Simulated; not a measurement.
# Timings for Li6H6: LDA, CCSD(T) and more

Li6H6 has 12 atoms, and is taken here with a charge of +1 and with spin multiplicity 2. A run at the CCSD(T)/def2-TZVP level (120 basis functions) needed 27 s, on 4 threads of an Arm Neoverse V2, building on an earlier run. Every run below took under a minute.

Neighbour distances: Li–Li 2.62 to 2.78 Å, Li–H 1.73 to 1.98 Å. Single points, computed with an electronic-structure code. Settings: unrestricted; no search from other starts. Each run used 4 threads of an Arm Neoverse V2.

| Method | Basis | Energy (hartree) | Correlation energy (hartree) | Wall time | Notes |
| --- | --- | --- | --- | --- | --- |
| LDA | def2-TZVP (120 functions) | −47.61412 | – | 0.75 s | started from an earlier run |
| BLYP-D4 | def2-TZVP (120 functions) | −48.51877 | – | 1.9 s | started from an earlier run |
| r²SCAN-D4 | def2-TZVP (120 functions) | −48.48943 | – | 2.9 s | started from an earlier run |
| HF | def2-TZVP (120 functions) | −47.95745 | – | 0.75 s | started from an earlier run |
| BHLYP-D4 | def2-TZVP (120 functions) | −48.50341 | – | 1.9 s | started from an earlier run |
| LC-ωPBE | def2-TZVP (120 functions) | −48.42544 | – | 2.5 s | started from an earlier run |
| ωB97M-V | def2-TZVP (120 functions) | −48.42447 | – | 8.5 s | started from an earlier run |
| PBE0-DH | def2-mTZVPP (96 functions) | −48.38041 | – | 2.2 s | no frozen orbitals |
| RPA@PBE | def2-TZVP (120 functions) | −48.67495 | −0.74532 | 2.4 s | no frozen orbitals; started from an earlier run |
| CCSD(T) | def2-TZVP (120 functions) | −48.34279 | −0.38535 | 27 s | no frozen orbitals; started from an earlier run |

No ratio to LDA/def2-TZVP is drawn for the higher levels, because of different settings or a start from an earlier run.

The CCSD(T)/def2-TZVP run was launched with `dft run in.yaml --threads 4 --pin off --events-out ev --progress --plain --max-ram 3916MiB`.

Times are wall-clock times, each measured once on a shared host, where other jobs can slow it. The times of the program are those of a development build of December 2026. The results hold for the settings shown, and need not be converged.
